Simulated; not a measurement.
# Timings for C4H3F3: CAM-B3LYP and B2GP-PLYP

C4H3F3 has 10 atoms, and is taken here with a charge of −1 and with spin multiplicity 2. A run at the B2GP-PLYP/aug-cc-pVDZ level (188 basis functions) took 74 s, on 4 threads of an Arm Neoverse V1.

Neighbour distances: C–F 1.31 to 1.37 Å, C–C 1.33 to 1.56 Å, C–H 1.09 Å. Single point with forces, computed with an electronic-structure code. Settings: cc-pVDZ (113 functions); unrestricted. CAM-B3LYP-D4 took 4.1 s on 4 threads of an Arm Neoverse V1. Result: energy −453.45087 hartree.

Another geometry was used too. Neighbour distances: C–F 1.11 to 1.43 Å, C–C 1.39 to 1.84 Å, C–H 0.59 to 1.24 Å. The geometry need not be a minimum. Single point with forces, computed with an electronic-structure code. Settings: aug-cc-pVDZ (188 functions); unrestricted. B2GP-PLYP (7 frozen orbitals) took 74 s on 4 threads of an Arm Neoverse V1. Result: energy −452.37725 hartree.

The B2GP-PLYP/aug-cc-pVDZ run was launched with `dft run in.yaml --threads 4 --pin off --events-out ev --progress --plain --max-ram 10444MiB`.

Each time is the wall time of a single run on a shared host, where other jobs can slow it. The times of the program are those of a development build of December 2026. Unless noted, its times include a search for a lower state from other starts. Results belong to these settings; their convergence is not shown here.
